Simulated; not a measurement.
# C2H2LiNaSi at 2 levels of theory: results, times and hardware

C2H2LiNaSi has 7 atoms, and is taken here as neutral and with spin multiplicity 1. A run at the r²SCAN-D4/def2-SVP level (80 basis functions) took 2.0 s, on 2 threads of an Arm Neoverse V2.

Neighbour distances include: Si–C 1.85 Å, Li–Si 2.53 Å, Na–Li 2.60 Å, C–C 1.21 Å. Single points, computed with an electronic-structure code. Each run used 2 threads of an Arm Neoverse V2.

| Method | Basis | Energy (hartree) | Wall time | Notes |
| --- | --- | --- | --- | --- |
| r²SCAN-D4 | def2-SVP (80 functions) | −536.26017 | 2.0 s | no search from other starts |
| HF | STO-3G (35 functions) | −528.65473 | 0.14 s |  |

No ratio is drawn from the two times, since the runs differ in settings.

The r²SCAN-D4/def2-SVP run was launched with `dft run input.yaml --threads 2 --pin off --max-ram 4350MiB --events-out events.jsonl --progress --plain --runs-dir runs`.

Times are wall-clock times, each measured once on a shared host, where other jobs can slow it. The program was a development build of December 2026, and later builds may differ in speed. Unless noted, its times include a search for a lower state from other starts. The results hold for the settings shown, and need not be converged.
